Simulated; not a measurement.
# Timings for C2H5Br2Ga: r²SCAN, CCSD(T) and more

C2H5Br2Ga (SMILES [CH3][Ga]([Br])[CH2]Br) has 10 atoms, and is taken here as neutral and with spin multiplicity 1. A run at the CCSD(T)/def2-SVP level (149 basis functions) finished in 63 s, on 2 threads of an Intel Xeon at 2.7 GHz. Every run below took under five minutes.

Neighbour distances: Ga–Br 2.33 Å, C–Br 1.97 Å, Ga–C 1.96 to 1.98 Å, C–H 1.10 Å. Single points, run with an electronic-structure code. Hardware for each run: 2 threads of an Intel Xeon at 2.7 GHz.
- MP2 (def2-TZVPP, 276 functions; 29 frozen orbitals): 17 s; energy −7147.95607 hartree, correlation energy −1.12502 hartree
- CCSD(T) (def2-SVP, 149 functions; 29 frozen orbitals): 63 s; energy −7146.86740 hartree, correlation energy −1.00501 hartree

No cost ratio is given, since the runs differ in settings.

Another geometry was used too. Neighbour distances: Ga–Br 2.31 Å, C–Br 1.96 Å, Ga–C 2.03 to 2.06 Å, C–H 1.09 Å. Single point, computed with an electronic-structure code. Settings: def2-SVP (149 functions); no search from other starts. r²SCAN-D4 took 3.0 s on 2 threads of an Intel Xeon at 2.7 GHz. Result: energy −7151.44934 hartree, HOMO–LUMO gap 4.56 eV.

The CCSD(T)/def2-SVP run was launched with `dft run input.yaml --threads 2 --pin off --max-ram 5220MiB --events-out events.jsonl --progress --plain --runs-dir runs`.

Each time is the wall time of a single run on a host shared with other jobs, which makes it rough. The times of the program are those of a development build of December 2026. Unless noted, its times include a search for a lower state from other starts. Results belong to these settings; their convergence is not shown here.
